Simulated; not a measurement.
Nb2Te5 at 2 levels of theory: results, times and hardware

The system is a crystal of composition Nb2Te5. A relaxation of cell and atoms at the r²SCAN level (7 atoms, 4×4×4 k mesh) took 4.2 min, on 2 threads of an Intel Xeon Platinum 8259CL (Cascade Lake). Every run below took under ten minutes.

Starting cell: 7 atoms, space group Cmmm, edges of 5.057, 5.084 and 8.953 Å, angles of 90°, 106.4° and 90°, 31.54 Å³ per atom. Relaxation of cell and atoms, computed with an electronic-structure code. Settings: plane waves to 500 eV with PAW; a 4×4×4 k mesh; no spin polarisation. r²SCAN took 4.2 min on 2 threads of an Intel Xeon Platinum 8259CL (Cascade Lake). Result: relaxed volume 35.82 Å³/atom, no gap.

Starting cell: 7 atoms, space group P2/m, edges of 5.393, 5.482 and 8.610 Å, angles of 90°, 109.1° and 90°, 34.36 Å³ per atom. Relaxation of cell and atoms, computed with an electronic-structure code. Settings: plane waves to 420 eV with PAW; an 8×8×6 k mesh; no spin polarisation. PBEsol took 6.8 min on 2 threads of an AMD EPYC 7R32 (Zen 2). Result: relaxed volume 34.56 Å³/atom, no gap.

The r²SCAN run was launched with:
    dft run input.yaml --threads 2 --pin off --max-ram 5120MiB --backend cpu --events-out ev --progress --plain --runs-dir out

Each time is the wall time of a single run on a shared host, where other jobs can slow it. The program was a development build of December 2026, and later builds may differ in speed. Results belong to these settings; their convergence is not shown here.
